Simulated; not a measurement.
# CH2AlOSi at 6 levels of theory: results, times and hardware

CH2AlOSi has 6 atoms, and is taken here with a charge of −1 and with spin multiplicity 1. A run at the CCSD(T)/def2-TZVPPD level (207 basis functions) took 62 s, on 2 threads of an Arm Neoverse V2. Every run below took under five minutes.

Neighbour distances include: Al–Si 2.27 Å, Si–O 1.68 Å, Al–O 1.85 Å, Si–C 1.74 Å. Single points, computed with an electronic-structure code. Settings: def2-TZVPPD (207 functions). Each one ran with 2 threads of an Arm Neoverse V2.
- PBE-D4: 3.1 s; energy −646.11067 hartree
- r²SCAN-D4: 6.5 s; energy −646.40583 hartree
- B3LYP-D4: 4.2 s; energy −646.56469 hartree
- PBE0-D4: 3.9 s; energy −646.15024 hartree, HOMO–LUMO gap 3.82 eV
- ωB97M-V: 15 s; energy −646.44395 hartree
- CCSD(T) (12 frozen orbitals): 62 s; energy −645.41927 hartree, correlation energy −0.65782 hartree

With matching settings and hardware, r²SCAN-D4 took about 2.1 times as long as PBE-D4, ωB97M-V about 4.7 times and CCSD(T) about 20 times.

The CCSD(T) run was launched with `dft run in.yaml --threads 2 --pin off --events-out ev --progress --plain --max-ram 4352MiB`.

Times are wall-clock times, each measured once on a shared host, where other jobs can slow it. The times of the program are those of a development build of December 2026. Unless noted, its times include a search for a lower state from other starts. The results hold for the settings shown, and need not be converged.
